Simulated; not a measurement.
# How long does MP2 take for C60H42?

C60H42 (SMILES c1ccc(-c2ccc(-c3ccc(-c4ccc(-c5ccc(-c6ccc(-c7ccc(-c8ccc(-c9ccc(-c%10ccccc%10)cc9)cc8)cc7)cc6)cc5)cc4)cc3)cc2)cc1) has 102 atoms, and is taken here as neutral and with spin multiplicity 1. A run at the MP2/def2-SVP level (1050 basis functions) needed 32 s, on one NVIDIA H100 GPU and 11 threads of an AMD EPYC 7R13 (Zen 3), building on an earlier run.

Neighbour distances: C–C 1.39 to 1.48 Å, C–H 1.09 Å. Single points, computed with an electronic-structure code. Settings: no search from other starts. Hardware for each run: one NVIDIA H100 GPU and 11 threads of an AMD EPYC 7R13 (Zen 3).

| Method | Basis | Energy (hartree) | Correlation energy (hartree) | HOMO–LUMO gap (eV) | Dipole (D) | Wall time | Notes |
| --- | --- | --- | --- | --- | --- | --- | --- |
| PBE-D4 | def2-TZVP (2112 functions) | −2309.72508 | – | 2.56 | 0.08 | 14 s | density fitting; started from an earlier run; also forces |
| r²SCAN-D4 | def2-TZVP (2112 functions) | −2311.28397 | – | 2.75 | – | 13 s | density fitting; started from an earlier run |
| HF | 6-31G (624 functions) | −2295.84098 | – | 8.80 | – | 2.6 s | density fitting |
| B3LYP-D4 | 6-31G (624 functions) | −2311.49734 | – | 3.88 | – | 3.4 s | density fitting |
| PBE0-D4 | def2-TZVP (2112 functions) | −2309.91786 | – | 4.01 | 0.09 | 17 s | density fitting; started from an earlier run; also forces |
| MP2 | def2-SVP (1050 functions) | −2302.73135 | −7.78040 | – | – | 32 s | 60 frozen orbitals; started from an earlier run |

No ratio to PBE-D4/def2-TZVP is drawn for the higher levels, because of different settings or a start from an earlier run.

The MP2/def2-SVP run was launched with `dft run in.yaml --threads 11 --pin off --events-out ev --progress --plain --max-ram 110592MiB --backend cuda --devices 0, --max-vram 75GiB`.

Times are wall-clock times, each measured once on a shared host, where other jobs can slow it. The program was a development build of December 2026, and later builds may differ in speed. Results belong to these settings; their convergence is not shown here.
